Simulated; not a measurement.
# How long does r²SCAN take for CH2CaO?

CH2CaO has 5 atoms, and is taken here as neutral and with spin multiplicity 1. A run at the r²SCAN-D4/def2-SVP level (62 basis functions) finished in 1.3 s, on 2 threads of an Arm Neoverse V1. Every run below took under ten seconds.

Neighbour distances: Ca–O 2.37 Å, Ca–C 2.55 Å, C–O 1.13 Å, Ca–H 1.75 to 1.77 Å. Single points, run with an electronic-structure code. Each one ran with 2 threads of an Arm Neoverse V1.

| Method | Basis | Energy (hartree) | Wall time | Notes |
| --- | --- | --- | --- | --- |
| r²SCAN-D4 | def2-SVP (62 functions) | −791.72579 | 1.3 s | no search from other starts |
| HF | STO-3G (25 functions) | −782.19344 | 0.10 s |  |

No ratio is drawn from the two times, since the runs differ in settings.

The r²SCAN-D4/def2-SVP run was launched with `dft run input.yaml --threads 2 --pin off --max-ram 4350MiB --events-out events.jsonl --progress --plain --runs-dir runs`.

Times are wall-clock times, each measured once on a host shared with other jobs, which makes it rough. The program was a development build of December 2026, and later builds may differ in speed. Unless noted, its times include a search for a lower state from other starts. The results hold for the settings shown, and need not be converged.
